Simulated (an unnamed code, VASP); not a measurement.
# Ga5AlAs6 at 2 levels of theory: results, times and hardware

The system is an interface cell of composition Ga5AlAs6. A run at the HSE06 level (12 atoms, 4×4×1 k mesh) took 47 s in the unnamed code, on 7 threads of an Arm Neoverse V2.

Cell: 12 atoms, edges of 3.989, 3.989 and 19.728 Å, angles of 90°, 90° and 120°. Single point with forces, populations and analysis of states, run with the unnamed code. Settings: plane waves to 420 eV with PAW; a 4×4×1 k mesh; no spin polarisation. HSE06 took 47 s on 7 threads of an Arm Neoverse V2. Result: gap 1.49 eV, largest force 0.058 eV/Å.

The cell is the same as above. Single point with forces and stress, run with VASP 6.6.1. Settings: plane waves to 400 eV with PAW (Al, As, Ga_d); a 6×6×1 k mesh; no spin polarisation; PBEsol. Result: gap 0.56 eV, largest force 0.017 eV/Å.

The HSE06 run was launched with `dft run in.yaml --threads 7 --pin off --max-ram 13300MiB --runs-dir r --events-out ev --progress --plain`.

Each time is the wall time of a single run on a host shared with other jobs, which makes it rough. The unnamed code was a development build of December 2026, and later builds may differ in speed. Gaps lie between the cell's highest filled and lowest empty level on the k mesh. Results belong to these settings; their convergence is not shown here.
